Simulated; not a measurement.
# What PBE and PBE0 cost for C23H30

C23H30 has 53 atoms, and is taken here with a charge of −1 and with spin multiplicity 2. A run at the PBE0-D4/def2-TZVP level (893 basis functions) finished in 14 s, on one NVIDIA H100 GPU and 4 threads of an AMD EPYC 7R13 (Zen 3). Every run below took under a minute.

Neighbour distances: C–C 1.40 to 1.54 Å, C–H 1.10 to 1.11 Å. Single points, run with an electronic-structure code. Settings: def2-TZVP (893 functions); unrestricted; no search from other starts; density fitting. Hardware for each run: one NVIDIA H100 GPU and 4 threads of an AMD EPYC 7R13 (Zen 3).

| Method | Energy (hartree) | Wall time | Notes |
| --- | --- | --- | --- |
| PBE-D4 | −893.67690 | 12 s | started from an earlier run |
| BHLYP-D4 | −894.29368 | 12 s | started from an earlier run |
| PBE0-D4 | −893.78177 | 14 s |  |

No ratio to PBE-D4 is drawn for BHLYP-D4 or PBE0-D4, because of different settings or a start from an earlier run. The highest filled level lies above zero in at least one run, where the extra charge is then held only by the finite basis.

The PBE0-D4 run was launched with `dft run in.yaml --threads 4 --pin off --events-out ev --progress --plain --max-ram 46080MiB --backend cuda --devices 0, --max-vram 37GiB`.

Times are wall-clock times, each measured once on a shared host, where other jobs can slow it. Other jobs may have used the GPU too. The program was a development build of December 2026, and later builds may differ in speed. The results hold for the settings shown, and need not be converged.
